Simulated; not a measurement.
What PBE and CCSDT(Q) cost for TaF2

TaF2 has 3 atoms, and is taken here as neutral and with spin multiplicity 2. A run at the CCSDT(Q)/def2-SVP level (60 basis functions) finished in 17 s, on one NVIDIA H100 GPU and 2 threads of an AMD EPYC 7R13 (Zen 3). Every run below took under a minute.

Neighbour distances: Ta–F 1.87 Å. Single points, run with an electronic-structure code. Settings: def2-SVP (60 functions); core potential.

Method    Energy (hartree)  Correlation energy (hartree)  Wall time  Hardware                                            Notes
PBE       −256.42893        –                             12 s       1 thread, AMD EPYC 7R13 (Zen 3)                     unrestricted
B97M-V    −256.49992        –                             44 s       1 thread, AMD EPYC 7R13 (Zen 3)                     unrestricted
r²SCAN    −256.53288        –                             22 s       1 thread, AMD EPYC 7R13 (Zen 3)                     unrestricted; also forces
HF        −255.18085        –                             2.1 s      1 thread, AMD EPYC 7R13 (Zen 3)                     unrestricted
B3LYP     −256.60690        –                             4.9 s      1 thread, AMD EPYC 7R13 (Zen 3)                     unrestricted
PBE0      −256.37894        –                             5.5 s      1 thread, AMD EPYC 7R13 (Zen 3)                     unrestricted; also forces
ωB97M-V   −256.44813        –                             23 s       1 thread, AMD EPYC 7R13 (Zen 3)                     unrestricted; also forces
B2PLYP    −256.25100        –                             7.0 s      1 thread, AMD EPYC 7R13 (Zen 3)                     6 frozen orbitals; unrestricted
RPA@PBE   −255.83666        −0.71103                      17 s       1 thread, AMD EPYC 7R13 (Zen 3)                     6 frozen orbitals; unrestricted
CCSD(T)   −255.65594        −0.49254                      26 s       1 thread, AMD EPYC 7R13 (Zen 3)                     6 frozen orbitals; restricted open-shell; also forces
CCSDT(Q)  −255.65799        −0.49458                      17 s       1 × NVIDIA H100 + 2 threads, AMD EPYC 7R13 (Zen 3)  6 frozen orbitals; restricted open-shell

No ratio to PBE is drawn for the higher levels, because of different hardware or settings or searches for a lower state. ⟨S²⟩ of the unrestricted determinant reaches 1.58, against 0.75 for a pure spin state. CCSDT(Q) lies 2.05 millihartree below CCSD(T).

The CCSDT(Q) run was launched with:
    dft run in.yaml --threads 2 --pin off --events-out ev --progress --plain --max-ram 15360MiB --backend cuda --devices 0, --max-vram 18GiB

Each time is the wall time of a single run on a shared host, where other jobs can slow it. Other jobs may have used the GPU too. The program was a development build of December 2026, and later builds may differ in speed. Unless noted, its times include a search for a lower state from other starts. The results hold for the settings shown, and need not be converged.
